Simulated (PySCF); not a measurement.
# C14H10 at 2 levels of theory: results, times and hardware

C14H10 (SMILES C(#Cc1ccccc1)c1ccccc1) has 24 atoms, and is taken here as neutral and with spin multiplicity 1. An NMR calculation at the B3LYP/pcSseg-1 level (288 basis functions) took 61 s in PySCF, on 2 threads of an Intel Xeon Platinum 8259CL (Cascade Lake). Every run below took under five minutes.

Neighbour distances: C–C 1.22 to 1.42 Å, C–H 1.09 Å. NMR calculations, run with PySCF 2.14.0 (with in-house routines). Settings: pcSseg-1 (288 functions); density fitting. Each one ran with 2 threads of an Intel Xeon Platinum 8259CL (Cascade Lake).
- B3LYP: 61 s; mean C shielding 49.5 ppm, mean H shielding 23.99 ppm, HOMO–LUMO gap 4.43 eV
- PBE0 (also field gradients and a triplet excitation): 76 s; mean C shielding 55.0 ppm, mean H shielding 23.73 ppm, HOMO–LUMO gap 4.77 eV

No ratio is drawn from the two times, since the runs differ in settings.

Each time is the wall time of a single run on a shared host, where other jobs can slow it. The results hold for the settings shown, and need not be converged.
